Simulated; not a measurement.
# How long does CCSD(T) take for C5H4F2N2?

C5H4F2N2 (SMILES FC(F)c1ccncn1) has 13 atoms, and is taken here as neutral and with spin multiplicity 1. A run at the CCSD(T)/def2-SVP level (146 basis functions) took 61 s, on 4 threads of an Arm Neoverse V1. Every run below took under five minutes.

Neighbour distances: C–F 1.37 Å, C–N 1.34 Å, C–C 1.40 to 1.52 Å, C–H 1.10 to 1.11 Å. Single points, computed with an electronic-structure code. Each one ran with 4 threads of an Arm Neoverse V1.

| Method | Basis | Energy (hartree) | Correlation energy (hartree) | Wall time | Notes |
| --- | --- | --- | --- | --- | --- |
| MP2 | def2-TZVPP (335 functions) | −501.29773 | −1.66493 | 15 s | 9 frozen orbitals |
| CCSD(T) | def2-SVP (146 functions) | −500.45589 | −1.41047 | 61 s | 9 frozen orbitals |

No ratio is drawn from the two times, since the runs differ in settings.

Another geometry was used too. Neighbour distances: C–F 1.36 Å, C–N 1.32 to 1.33 Å, C–C 1.39 to 1.51 Å, C–H 1.08 to 1.10 Å. Single point, computed with an electronic-structure code. Settings: def2-SVP (146 functions); no search from other starts. r²SCAN-D4 took 2.6 s on 4 threads of an Arm Neoverse V1. Result: energy −501.48661 hartree.

The CCSD(T)/def2-SVP run was launched with `dft run input.yaml --threads 4 --pin off --max-ram 7830MiB --events-out events.jsonl --progress --plain --runs-dir runs`.

Each time is the wall time of a single run on a shared host, where other jobs can slow it. The times of the program are those of a development build of December 2026. Unless noted, its times include a search for a lower state from other starts. Results belong to these settings; their convergence is not shown here.
